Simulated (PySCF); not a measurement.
H7SCl5: results and run times by method

H7SCl5 (SMILES Cl.Cl.Cl.Cl.Cl.S) has 13 atoms, and is taken here as neutral and with spin multiplicity 1. An NMR calculation at the PBE0/pcSseg-1 level (179 basis functions) took 47 s in PySCF, on 1 thread of an Arm Neoverse N1.

Neighbour distances: Cl–H 1.30 to 1.38 Å, S–H 1.34 Å. No bond of normal length joins its 6 pieces, which come within 1.95 Å. NMR calculations, computed with PySCF 2.14.0 (with in-house routines). Settings: density fitting. Hardware for each run: 1 thread of an Arm Neoverse N1.

Method     Basis                     Mean H shielding (ppm)  HOMO–LUMO gap (eV)  Wall time  Notes
BHandHLYP  cc-pVDZ (143 functions)   25.95                   11.36               30 s
PBE0       pcSseg-1 (179 functions)  25.55                   9.25                47 s       also field gradients

No cost ratio is given, since the runs differ in settings.

Times are wall-clock times, each measured once on a shared host, where other jobs can slow it. Results belong to these settings; their convergence is not shown here.
